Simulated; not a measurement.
What HF and r²SCAN cost for C5H5ClF2O

C5H5ClF2O (SMILES FC(F)OC1=C(Cl)CC1) has 14 atoms, and is taken here as neutral and with spin multiplicity 1. A run at the r²SCAN-D4/def2-SVP level (155 basis functions) took 1.9 s, on 4 threads of an Arm Neoverse V2.

Neighbour distances include: C–Cl 1.71 Å, C–F 1.34 to 1.35 Å, C–O 1.36 to 1.37 Å, C–C 1.33 to 1.55 Å. Single points, run with an electronic-structure code. Each one ran with 4 threads of an Arm Neoverse V2.

Method     Basis                     Energy (hartree)  Wall time  Notes
r²SCAN-D4  def2-SVP (155 functions)  −927.84143        1.9 s      no search from other starts
HF         STO-3G (54 functions)     −914.38889        0.27 s

No cost ratio is given, since the runs differ in settings.

The r²SCAN-D4/def2-SVP run was launched with:
    dft run input.yaml --threads 4 --pin off --max-ram 7830MiB --events-out events.jsonl --progress --plain --runs-dir runs

Each time is the wall time of a single run on a shared host, where other jobs can slow it. The program was a development build of December 2026, and later builds may differ in speed. Unless noted, its times include a search for a lower state from other starts. Results belong to these settings; their convergence is not shown here.
